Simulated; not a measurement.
How long does RPA@PBE take for C5H12InN?

C5H12InN has 19 atoms, and is taken here as neutral and with spin multiplicity 1. A run at the RPA@PBE/def2-TZVP level (308 basis functions) needed 16 s, on 4 threads of an Arm Neoverse V1, building on an earlier run. Every run below took under a minute.

Neighbour distances: In–C 2.19 to 2.46 Å, C–N 1.17 to 1.41 Å, C–H 1.10 Å. Single points, computed with an electronic-structure code. Settings: def2-TZVP (308 functions); no search from other starts; core potential; started from an earlier run. Each run used 4 threads of an Arm Neoverse V1.

Method     Energy (hartree)  Correlation energy (hartree)  HOMO–LUMO gap (eV)  Dipole (D)  Wall time  Notes
PBE-D4     −442.34423        –                             3.50                6.83        5.5 s      also forces
revPBE-D4  −442.69147        –                             3.51                –           4.1 s
r²SCAN-D4  −442.59466        –                             3.91                –           9.0 s
HSE06-D4   −442.35699        –                             4.88                –           8.0 s
LC-ωPBE    −442.54595        –                             10.60               –           6.0 s
PBE0-D4    −442.37450        –                             5.66                –           8.0 s
MP2        −441.35301        −1.32587                      –                   –           9.0 s      10 frozen orbitals
RPA@PBE    −442.07273        −2.12507                      –                   –           16 s       10 frozen orbitals

No ratio to PBE-D4 is drawn for the higher levels, since the runs differ in settings.

The RPA@PBE run was launched with:
    dft run in.yaml --threads 4 --pin off --events-out ev --progress --plain --max-ram 4787MiB

Times are wall-clock times, each measured once on a host shared with other jobs, which makes it rough. The times of the program are those of a development build of December 2026. Results belong to these settings; their convergence is not shown here.
